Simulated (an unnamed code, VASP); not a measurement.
# Timings for Si22PO48: PBE, HSE06 and more

The system is a supercell of composition Si22PO48. A run at the HSE06 level (71 atoms, 1×1×1 k mesh) took 3.6 min in the unnamed code, on 8 threads of an Intel Xeon Platinum 8488C (Sapphire Rapids), building on an earlier run.

Cell: 71 atoms, edges of 10.042, 10.042 and 11.019 Å, angles of 90°, 90° and 120°, 13.55 Å³ per atom. Single points with forces, run with the unnamed code. Settings: a 1×1×1 k mesh; spin-polarised; total moment held. Hardware for each run: 8 threads of an Intel Xeon Platinum 8488C (Sapphire Rapids).

| Method | Basis | Gap (eV) | Largest force (eV/Å) | Net moment (μB) | Wall time | Notes |
| --- | --- | --- | --- | --- | --- | --- |
| PBE | PAW (an earlier set), 420 eV | 0.61 | 0.026 | 1.00 | 5.3 s | started from an earlier run |
| r²SCAN | PAW (an earlier set), 500 eV | 1.60 | 1.047 | 1.00 | 31 s |  |
| HSE06 | PAW (an earlier set), 420 eV | 3.09 | 1.542 | 1.00 | 3.6 min | started from an earlier run; also populations, field gradients and analysis of states |

No ratio to PBE is drawn for r²SCAN or HSE06, since the runs differ in settings. The gap is 2.48 eV wider with HSE06 than with PBE.

The cell is the same as above. Single points with forces, stress and populations, computed with VASP 6.6.1. Settings: a 1×1×1 k mesh; spin-polarised; total moment held.

| Method | Basis | Pressure (GPa) | Largest force (eV/Å) | Net moment (μB) | Hardware | Notes |
| --- | --- | --- | --- | --- | --- | --- |
| PBE | PAW (O, P, Si), 520 eV | −0.1 | 0.117 | 1.00 | 1 MPI rank, Intel Xeon | also fields on a grid |
| r²SCAN | PAW (O, P, Si), 580 eV | −5.3 | 1.173 | 1.00 | 1 × NVIDIA H100 + 4 MPI ranks, AMD EPYC 7R13 (Zen 3) |  |

The HSE06 run was launched with `dft run input.yaml --threads 8 --pin off --max-ram 19783MiB --backend cpu --events-out ev --progress --plain --runs-dir out`.

Each time is the wall time of a single run on a shared host, where other jobs can slow it. The times of the unnamed code are those of a development build of December 2026. With spin, its times can include a search for a lower state. Gaps lie between the cell's highest filled and lowest empty level on the k mesh. The 1×1×1 mesh is coarse, and a denser one would cost more. Results belong to these settings; their convergence is not shown here.
